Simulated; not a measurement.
# C2H4BN at 6 levels of theory: results, times and hardware

C2H4BN has 8 atoms, and is taken here as neutral and with spin multiplicity 1. A run at the CCSD(T)/def2-TZVPP level (180 basis functions) finished in 35 s, on 2 threads of an Arm Neoverse V1. Every run below took under a minute.

Neighbour distances include: C–N 1.43 to 1.49 Å, C–C 1.51 Å, B–C 1.52 Å, N–H 1.02 Å. Single points, run with an electronic-structure code. Settings: def2-TZVPP (180 functions). Each one ran with 2 threads of an Arm Neoverse V1.
- PBE-D4: 1.8 s; energy −157.90023 hartree
- r²SCAN-D4: 3.3 s; energy −158.00787 hartree
- B3LYP-D4: 2.2 s; energy −158.12031 hartree
- PBE0-D4: 2.2 s; energy −157.91495 hartree, HOMO–LUMO gap 4.65 eV
- ωB97M-V: 7.0 s; energy −158.04251 hartree
- CCSD(T) (4 frozen orbitals): 35 s; energy −157.76187 hartree, correlation energy −0.67238 hartree

On like hardware and at like settings, r²SCAN-D4 took about 1.9 times as long as PBE-D4, ωB97M-V about 4.0 times and CCSD(T) about 20 times.

The CCSD(T) run was launched with `dft run in.yaml --threads 2 --pin off --events-out ev --progress --plain --max-ram 4352MiB`.

Times are wall-clock times, each measured once on a host shared with other jobs, which makes it rough. The times of the program are those of a development build of December 2026. Unless noted, its times include a search for a lower state from other starts. The results hold for the settings shown, and need not be converged.
